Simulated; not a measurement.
# How long does PBE0 take for AuSn9?

AuSn9 has 10 atoms, and is taken here with a charge of +1 and with spin multiplicity 3, which need not be its ground state. A run at the PBE0-D4/def2-SVP level (266 basis functions) finished in 2.1 min, on 6 threads of an AMD EPYC. Every run below took under five minutes.

Neighbour distances: Au–Sn 2.77 to 2.85 Å, Sn–Sn 2.87 to 3.36 Å. Single points, run with an electronic-structure code. Settings: def2-SVP (266 functions); unrestricted; no search from other starts; core potential. Each one ran with 6 threads of an AMD EPYC.

| Method | Energy (hartree) | Wall time | Notes |
| --- | --- | --- | --- |
| PBE-D4 | −2064.72908 | 45 s | started from an earlier run |
| r²SCAN-D4 | −2065.41490 | 1.8 min | started from an earlier run |
| PBE0-D4 | −2064.71304 | 2.1 min |  |

No ratio to PBE-D4 is drawn for r²SCAN-D4 or PBE0-D4, because of different settings or a start from an earlier run.

The PBE0-D4 run was launched with `dft run in.yaml --threads 6 --pin off --events-out ev --progress --plain --max-ram 7833MiB`.

Each time is the wall time of a single run on a shared host, where other jobs can slow it. The program was a development build of December 2026, and later builds may differ in speed. Results belong to these settings; their convergence is not shown here.
